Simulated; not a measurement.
# What PBE and r²SCAN cost for CaYb2O3

The system is a crystal of composition CaYb2O3. A run at the r²SCAN level (6 atoms, 12×12×4 k mesh) needed 26 s, on 1 thread of an Intel Xeon 6975P-C (Granite Rapids). Every run below took under a minute.

Cell: 6 atoms, space group P-3m1, edges of 3.410, 3.410 and 8.368 Å, angles of 90°, 90° and 120°, 14.04 Å³ per atom. Single points with forces and stress, run with an electronic-structure code. Settings: a 12×12×4 k mesh; no spin polarisation. Each one ran with 1 thread of an Intel Xeon 6975P-C (Granite Rapids).
- PBE (plane waves to 420 eV with PAW; also bands on a path, DOS, Bader charges, populations and fields on a grid): 44 s; no gap, pressure 0.0 GPa, largest force 0.003 eV/Å
- r²SCAN (plane waves to 500 eV with PAW): 26 s; no gap, pressure −3.2 GPa, largest force 0.029 eV/Å

No ratio is drawn from the two times, since the runs differ in settings.

The r²SCAN run was launched with `dft run input.yaml --threads 1 --pin off --max-ram 2560MiB --backend cpu --events-out ev --progress --plain --runs-dir out`.

Each time is the wall time of a single run on a shared host, where other jobs can slow it. The program was a development build of December 2026, and later builds may differ in speed. Results belong to these settings; their convergence is not shown here.
